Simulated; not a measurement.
# What PBE and r²SCAN cost for Li3Zn

The system is a crystal of composition Li3Zn. A relaxation of cell and atoms at the r²SCAN level (8 atoms, 12×12×8 k mesh) finished in 1.9 min, on 1 thread of a virtual AMD Turin (Zen 5). Every run below took under five minutes.

Starting cell: 8 atoms, space group P6_3/mmc, edges of 5.696, 5.696 and 4.612 Å, angles of 90°, 90° and 120°, 16.20 Å³ per atom. Relaxations of cell and atoms, run with an electronic-structure code. Settings: a 12×12×8 k mesh; no spin polarisation.

| Method | Basis | Relaxed volume (Å³/atom) | Gap (eV) | Wall time | Hardware |
| --- | --- | --- | --- | --- | --- |
| PBE | PAW, 420 eV | 16.71 | none | 61 s | 1 thread, Arm Neoverse V2 |
| r²SCAN | PAW, 500 eV | 16.61 | none | 1.9 min | 1 thread, virtual AMD Turin (Zen 5) |

No cost ratio is given, since the runs differ in hardware and settings.

The r²SCAN run was launched with `dft run input.yaml --threads 1 --pin off --max-ram 3072MiB --backend cpu --events-out ev --progress --plain --runs-dir out`.

Times are wall-clock times, each measured once on a host shared with other jobs, which makes it rough. The program was a development build of December 2026, and later builds may differ in speed. The results hold for the settings shown, and need not be converged.
